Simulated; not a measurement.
# C2H5BrLiSi at 2 levels of theory: results, times and hardware

C2H5BrLiSi (SMILES C[CH][Si]1[LiH]<-[Br]1) has 10 atoms, and is taken here as neutral and with spin multiplicity 2. A run at the r²SCAN-D4/def2-SVP level (112 basis functions) took 9.9 s, on 2 threads of an Intel Xeon at 2.5 GHz (Skylake/Cascade Lake). Every run below took under a minute.

Neighbour distances include: Si–Br 2.30 Å, Li–Br 2.56 Å, Si–C 1.82 Å, Li–Si 2.56 Å. Single points, computed with an electronic-structure code. Settings: unrestricted. Each one ran with 2 threads of an Intel Xeon at 2.5 GHz (Skylake/Cascade Lake).
- r²SCAN-D4 (def2-SVP, 112 functions; no search from other starts): 9.9 s; energy −2949.75624 hartree
- HF (STO-3G, 47 functions): 5.1 s; energy −2915.31299 hartree

No cost ratio is given, since the runs differ in settings.

The r²SCAN-D4/def2-SVP run was launched with `dft run input.yaml --threads 2 --pin off --max-ram 4350MiB --events-out events.jsonl --progress --plain --runs-dir runs`.

Times are wall-clock times, each measured once on a host shared with other jobs, which makes it rough. The program was a development build of December 2026, and later builds may differ in speed. Unless noted, its times include a search for a lower state from other starts. The results hold for the settings shown, and need not be converged.
